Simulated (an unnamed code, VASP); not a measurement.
# How long does r²SCAN take for Cd5?

The system is a slab of composition Cd5. A relaxation of the atoms at the r²SCAN level (5 atoms, 16×16×1 k mesh) took 1.9 h in VASP, with 1 MPI rank on an Intel Xeon.

Starting cell: 5 atoms, edges of 2.979, 2.979 and 27.387 Å, angles of 90°, 90° and 120°. Relaxation of the atoms, run with VASP 6.6.1. Settings: plane waves to 520 eV with PAW (Cd); a 16×16×1 k mesh; no spin polarisation. r²SCAN took 1.9 h with 1 MPI rank on an Intel Xeon. Result: no gap.

The time of r²SCAN includes a first step with PBE, which took 1.8 min.

Another structure of this composition: 5 atoms, edges of 3.049, 3.049 and 27.293 Å, angles of 90°, 90° and 120°. Single point with forces, stress and fields on a grid, computed with the unnamed code. Settings: plane waves to 420 eV with PAW; a 14×14×1 k mesh; no spin polarisation; PBE. Result: no gap.

Each step of the r²SCAN run was launched with `mpirun -np 1 vasp_std > vasp.out`.

Times are wall-clock times, each measured once on a host shared with other jobs, which makes it rough. The results hold for the settings shown, and need not be converged.
